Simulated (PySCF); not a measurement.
# Timings for GaSiNH4I2: PBE, CCSD(T) and more

GaSiNH4I2 has 9 atoms, and is taken here as neutral and with spin multiplicity 1. A run at the CCSD(T)/def2-SVP level (136 basis functions) needed 4.5 min in PySCF, on 2 threads of an Intel Xeon Platinum 8375C (Ice Lake). Every run below took under five minutes.

Neighbour distances include: Ga–I 2.47 Å, Ga–N 1.82 Å, Si–N 1.73 Å, Si–H 1.48 to 1.49 Å. Single points, run with PySCF 2.14.0. Settings: density fitting; core potential. Hardware for each run: 2 threads of an Intel Xeon Platinum 8375C (Ice Lake).

| Method | Basis | Energy (hartree) | Correlation energy (hartree) | HOMO–LUMO gap (eV) | Dipole (D) | Wall time | Notes |
| --- | --- | --- | --- | --- | --- | --- | --- |
| PBE-D4 | def2-TZVPP (277 functions) | −2866.58186 | – | 3.95 | 1.15 | 35 s |  |
| SVWN5 | def2-TZVPP (277 functions) | −2861.66257 | – | 3.82 | 1.21 | 28 s |  |
| r²SCAN-D4 | def2-TZVPP (277 functions) | −2867.28144 | – | 4.48 | 1.20 | 55 s |  |
| B3LYP-D4 | def2-TZVPP (277 functions) | −2867.39370 | – | 5.43 | 1.17 | 28 s |  |
| PBE0-D4 | def2-TZVPP (277 functions) | −2866.70896 | – | 5.96 | 1.16 | 26 s |  |
| ωB97M-V | def2-TZVPP (277 functions) | −2866.92856 | – | 9.85 | 1.18 | 2.2 min |  |
| B2PLYP | def2-TZVPP (277 functions) | −2866.25156 | – | – | – | 27 s | 23 frozen orbitals |
| MP2 | def2-TZVPP (277 functions) | −2864.03469 | −1.54551 | – | – | 11 s | 23 frozen orbitals |
| CCSD(T) | def2-SVP (136 functions) | −2862.81212 | −0.76326 | – | – | 4.5 min | 23 frozen orbitals |

At the same numerical settings on the same kind of machine, ωB97M-V/def2-TZVPP took about 3.7 times as long as PBE-D4/def2-TZVPP, B2PLYP/def2-TZVPP about 0.78 times and MP2/def2-TZVPP about 0.30 times. A ratio under one can come from fewer iterations or a quieter host. No ratio to PBE-D4/def2-TZVPP is drawn for CCSD(T)/def2-SVP, since the runs differ in settings.

The CCSD(T)/def2-SVP run was launched with `python input.py`.

Each time is the wall time of a single run on a host shared with other jobs, which makes it rough. The results hold for the settings shown, and need not be converged.
